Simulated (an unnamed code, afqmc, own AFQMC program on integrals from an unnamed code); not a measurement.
# Timings for N2H3: PBE and more

N2H3 has 5 atoms, and is taken here as neutral and with spin multiplicity 4, which need not be its ground state.

Neighbour distances: N–H 1.01 to 1.22 Å. The geometry need not be a minimum. Single points, run with the unnamed code.

| Method | Basis | Energy (hartree) | Correlation energy (hartree) | Dipole (D) | Wall time | Hardware | Notes |
| --- | --- | --- | --- | --- | --- | --- | --- |
| PBE | cc-pVDZ (43 functions) | −110.96560 | – | – | 0.68 s | 1 thread, Arm Neoverse V2 | unrestricted |
| r²SCAN | cc-pVDZ (43 functions) | −111.04909 | – | 1.80 | 1.8 s | 1 thread, Arm Neoverse V2 | unrestricted; also forces |
| HF | cc-pVDZ (43 functions) | −110.50310 | – | – | 0.19 s | 1 thread, Arm Neoverse V2 | unrestricted |
| B3LYP | cc-pVDZ (43 functions) | −111.10357 | – | – | 0.91 s | 1 thread, Arm Neoverse V2 | unrestricted |
| r²SCAN0 | cc-pVDZ (43 functions) | −111.03574 | – | – | 1.8 s | 1 thread, Arm Neoverse V2 | unrestricted |
| ωB97X-V | cc-pVDZ (43 functions) | −111.05615 | – | – | 3.9 s | 1 thread, Arm Neoverse V2 | unrestricted |
| B2PLYP | cc-pVDZ (43 functions) | −110.98960 | – | – | 1.1 s | 1 thread, Arm Neoverse V2 | 2 frozen orbitals; unrestricted |
| MP2 | cc-pVDZ (43 functions) | −110.78112 | −0.29590 | – | 0.42 s | 1 thread, Arm Neoverse V2 | 2 frozen orbitals; restricted open-shell |
| RPA@PBE | cc-pVDZ (43 functions) | −110.96897 | −0.49095 | – | 1.2 s | 1 thread, Arm Neoverse V2 | 2 frozen orbitals; unrestricted |
| MRCISD+Q(5,5) | cc-pVDZ (43 functions) | −110.81512 | – | – | 1.1 s | 1 thread, Arm Neoverse V2 | frozen core; restricted open-shell |
| CCSD(T) | cc-pVDZ (43 functions) | −110.81738 | −0.31428 | – | 3.9 s | 1 thread, Arm Neoverse V2 | 2 frozen orbitals; unrestricted; also forces |
| CCSD(T) | def2-QZVPP (204 functions) | −110.96099 | −0.41615 | – | 6.5 s | 1 × NVIDIA H100 + 1 thread, AMD EPYC 7R13 (Zen 3) | 2 frozen orbitals; unrestricted |
| CCSDT(Q) | cc-pVDZ (43 functions) | −110.81873 | −0.31563 | – | 33 s | 1 thread, Arm Neoverse V2 | 2 frozen orbitals; unrestricted |

No ratio to PBE/cc-pVDZ is drawn for the higher levels, because of different hardware or settings or searches for a lower state. CCSDT(Q)/cc-pVDZ lies 1.35 millihartree below CCSD(T)/cc-pVDZ.

The geometry is the same as above. Single point, run with afqmc (an in-house AFQMC program). Settings: cc-pVTZ (102 functions); unrestricted; 13 correlated electrons; integrals made beforehand; AFQMC/HF (phaseless, with the HF trial state; statistical error 0.98 millihartree). Result: energy −110.93057 hartree.

The AFQMC/HF/cc-pVTZ run was launched with `afqmc ham --method phaseless --trial hf --walkers 900 --populations 10 --least-time 40 --time-step 0.005 --steps-per-block 20 --equilibration-blocks 112 --max-blocks 4000 --target-error 0.0010500000000000002 --factor-cut 1e-05 --start spin_pure --seed 7693 --taylor-order 6`.

Each time is the wall time of a single run on a host shared with other jobs, which makes it rough. Other jobs may have used the GPU too. The times of the unnamed code are those of a development build of December 2026. Unless noted, its times include a search for a lower state from other starts. Results belong to these settings; their convergence is not shown here.
